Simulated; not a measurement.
# What HF and r²SCAN cost for Si2H2SO

Si2H2SO (SMILES O[Si][SiH]=S) has 6 atoms, and is taken here as neutral and with spin multiplicity 1. A run at the r²SCAN-D4/def2-SVP level (78 basis functions) finished in 0.93 s, on 2 threads of an Intel Xeon Platinum 8488C (Sapphire Rapids).

Neighbour distances include: Si–S 2.02 Å, Si–Si 2.27 Å, Si–O 1.65 Å, Si–H 1.48 Å. Single points, run with an electronic-structure code. Hardware for each run: 2 threads of an Intel Xeon Platinum 8488C (Sapphire Rapids).

| Method | Basis | Energy (hartree) | Wall time | Notes |
| --- | --- | --- | --- | --- |
| r²SCAN-D4 | def2-SVP (78 functions) | −1053.11664 | 0.93 s | no search from other starts |
| HF | STO-3G (34 functions) | −1039.29248 | 0.22 s |  |

No cost ratio is given, since the runs differ in settings.

The r²SCAN-D4/def2-SVP run was launched with `dft run input.yaml --threads 2 --pin off --max-ram 4350MiB --events-out events.jsonl --progress --plain --runs-dir runs`.

Each time is the wall time of a single run on a host shared with other jobs, which makes it rough. The program was a development build of December 2026, and later builds may differ in speed. Unless noted, its times include a search for a lower state from other starts. Results belong to these settings; their convergence is not shown here.
